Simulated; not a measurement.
# What PBE and CCSD(T) cost for C2H5BSi

C2H5BSi has 9 atoms, and is taken here as neutral and with spin multiplicity 1. A run at the CCSD(T)/def2-TZVPP level (205 basis functions) took 74 s, on 2 threads of an Arm Neoverse V1.

Neighbour distances include: Si–C 1.86 Å, C–C 1.35 Å, B–C 1.53 Å, Si–H 1.48 to 1.49 Å. Single points, run with an electronic-structure code. Settings: def2-TZVPP (205 functions). Each run used 2 threads of an Arm Neoverse V1.
- PBE-D4: 3.3 s; energy −393.15037 hartree
- r²SCAN-D4: 6.5 s; energy −393.35401 hartree
- B3LYP-D4: 3.3 s; energy −393.49787 hartree
- PBE0-D4: 4.0 s; energy −393.19576 hartree, HOMO–LUMO gap 3.81 eV
- ωB97M-V: 12 s; energy −393.38109 hartree
- CCSD(T) (8 frozen orbitals): 74 s; energy −392.76641 hartree, correlation energy −0.58844 hartree

At the same numerical settings on the same kind of machine, r²SCAN-D4 took about 2.0 times as long as PBE-D4, ωB97M-V about 3.5 times and CCSD(T) about 23 times.

The CCSD(T) run was launched with `dft run in.yaml --threads 2 --pin off --events-out ev --progress --plain --max-ram 4352MiB`.

Each time is the wall time of a single run on a shared host, where other jobs can slow it. The times of the program are those of a development build of December 2026. Unless noted, its times include a search for a lower state from other starts. Results belong to these settings; their convergence is not shown here.
